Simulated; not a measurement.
# The cost of calculations on BHO2F

BHO2F has 5 atoms, and is taken here as neutral and with spin multiplicity 2. A run at the MP2/def2-TZVP level (130 basis functions) needed 2.6 s, on 1 thread of an Intel Xeon 6975P-C (Granite Rapids).

Neighbour distances: B–F 1.32 Å, B–O 1.35 to 1.36 Å, O–H 0.96 Å. Single points, run with an electronic-structure code. Settings: def2-TZVP (130 functions); unrestricted. Hardware for each run: 1 thread of an Intel Xeon 6975P-C (Granite Rapids).

| Method | Energy (hartree) | Correlation energy (hartree) | Wall time | Notes |
| --- | --- | --- | --- | --- |
| PBE | −275.65515 | – | 2.8 s |  |
| r²SCAN | −275.82194 | – | 4.2 s |  |
| HF | −274.67924 | – | 2.8 s |  |
| B3LYP | −275.95299 | – | 3.6 s |  |
| ωB97M-V | −275.87511 | – | 15 s |  |
| MP2 | −275.43413 | −0.75489 | 2.6 s | 4 frozen orbitals |

No ratio to PBE is drawn for the higher levels, because of searches for a lower state.

The MP2 run was launched with `dft run in.yaml --threads 1 --pin off --max-ram 3480MiB --events-out events.jsonl --progress --plain --runs-dir runs`.

Times are wall-clock times, each measured once on a shared host, where other jobs can slow it. The program was a development build of December 2026, and later builds may differ in speed. Unless noted, its times include a search for a lower state from other starts. Results belong to these settings; their convergence is not shown here.
